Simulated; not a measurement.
# CH2NaOSn: results and run times by method

CH2NaOSn (SMILES [O-][CH]1[Na-][SnH+]1) has 6 atoms, and is taken here with a charge of −1 and with spin multiplicity 1. A run at the r²SCAN-D4/def2-SVPD level (109 basis functions) needed 2.2 s, on 2 threads of an Intel Xeon at 2.7 GHz.

Neighbour distances include: Na–Sn 2.84 Å, Sn–C 2.15 Å, Na–C 2.68 Å, C–O 1.26 Å. Single points, computed with an electronic-structure code. Hardware for each run: 2 threads of an Intel Xeon at 2.7 GHz.

| Method | Basis | Energy (hartree) | Wall time | Notes |
| --- | --- | --- | --- | --- |
| r²SCAN-D4 | def2-SVPD (109 functions) | −490.98395 | 2.2 s | no search from other starts; core potential |
| HF | STO-3G (48 functions) | −6235.24315 | 0.51 s |  |

No ratio is drawn from the two times, since the runs differ in settings.

The r²SCAN-D4/def2-SVPD run was launched with `dft run input.yaml --threads 2 --pin off --max-ram 4350MiB --events-out events.jsonl --progress --plain --runs-dir runs`.

Each time is the wall time of a single run on a shared host, where other jobs can slow it. The times of the program are those of a development build of December 2026. Unless noted, its times include a search for a lower state from other starts. Results belong to these settings; their convergence is not shown here.
